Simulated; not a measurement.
# How long does HSE06 take for Ga24BN24Cl3?

The system is a slab of composition Ga24BN24Cl3. A run at the HSE06-D3(BJ) level (52 atoms, 1×1×1 k mesh) needed 6.8 s, on one NVIDIA H100 GPU and 4 threads of an AMD EPYC 7R13 (Zen 3). Every run below took under a minute.

Cell: 52 atoms, edges of 9.567, 10.370 and 19.182 Å, angles of 90°. Single points, computed with an electronic-structure code. Settings: a 1×1×1 k mesh; no spin polarisation. Hardware for each run: one NVIDIA H100 GPU and 4 threads of an AMD EPYC 7R13 (Zen 3).
- PBE-D3(BJ) (plane waves to 420 eV with PAW; also forces): 3.6 s; gap 0.84 eV, largest force 2.388 eV/Å
- r²SCAN+rVV10 (plane waves to 500 eV with PAW; also forces): 11 s; gap 1.03 eV, largest force 2.865 eV/Å
- HSE06-D3(BJ) (plane waves to 420 eV with PAW): 6.8 s; gap 1.82 eV

No ratio to PBE-D3(BJ) is drawn for r²SCAN+rVV10 or HSE06-D3(BJ), since the runs differ in settings. The gap is 0.98 eV wider with HSE06-D3(BJ) than with PBE-D3(BJ). The forces show that the atoms are well away from equilibrium.

Each time is the wall time of a single run on a shared host, where other jobs can slow it. Other jobs may have used the GPU too. The times of the program are those of a development build of December 2026. Gaps lie between the cell's highest filled and lowest empty level on the k mesh. The results hold for the settings shown, and need not be converged.
